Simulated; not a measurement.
# CH5FSSi2 at 8 levels of theory: results, times and hardware

CH5FSSi2 (SMILES F[Si]1(S)C[SiH2]1) has 10 atoms, and is taken here as neutral and with spin multiplicity 1. A run at the CCSD(T)/def2-TZVPP level (258 basis functions) finished in 2.6 min, on 4 threads of an Arm Neoverse V1. Every run below took under five minutes.

Neighbour distances include: Si–S 2.11 Å, Si–Si 2.23 Å, Si–F 1.60 Å, Si–C 1.86 to 1.93 Å. Single points, computed with an electronic-structure code. Each one ran with 4 threads of an Arm Neoverse V1.

| Method | Basis | Energy (hartree) | Correlation energy (hartree) | HOMO–LUMO gap (eV) | Dipole (D) | Wall time | Notes |
| --- | --- | --- | --- | --- | --- | --- | --- |
| PBE-D4 | def2-TZVPP (258 functions) | −1117.67673 | – | 4.51 | 1.57 | 2.9 s | also forces |
| r²SCAN-D4 | def2-TZVPP (258 functions) | −1118.14768 | – | 5.01 | 1.61 | 6.0 s | also forces |
| PBE0-D4 | def2-TZVPP (258 functions) | −1117.77019 | – | 6.44 | – | 3.8 s |  |
| ωB97M-V | def2-TZVPP (258 functions) | −1118.17596 | – | 10.20 | 1.50 | 14 s | also forces |
| ωB97X-V | def2-TZVPP (258 functions) | −1118.08946 | – | 10.71 | – | 9.5 s |  |
| B2PLYP | def2-TZVPP (258 functions) | −1117.82604 | – | – | – | 6.5 s | 17 frozen orbitals |
| MP2 | def2-QZVPP (474 functions) | −1116.69954 | −0.90176 | – | – | 23 s | 17 frozen orbitals |
| CCSD(T) | def2-TZVPP (258 functions) | −1116.68123 | −0.91907 | – | – | 2.6 min | 17 frozen orbitals |

With matching settings and hardware, r²SCAN-D4/def2-TZVPP took about 2.1 times as long as PBE-D4/def2-TZVPP, and ωB97M-V/def2-TZVPP about 4.7 times. No ratio to PBE-D4/def2-TZVPP is drawn for the other higher levels, since the runs differ in settings.

The CCSD(T)/def2-TZVPP run was launched with `dft run in.yaml --threads 4 --pin off --events-out ev --progress --plain --max-ram 10444MiB`.

Times are wall-clock times, each measured once on a shared host, where other jobs can slow it. The times of the program are those of a development build of December 2026. Unless noted, its times include a search for a lower state from other starts. Results belong to these settings; their convergence is not shown here.
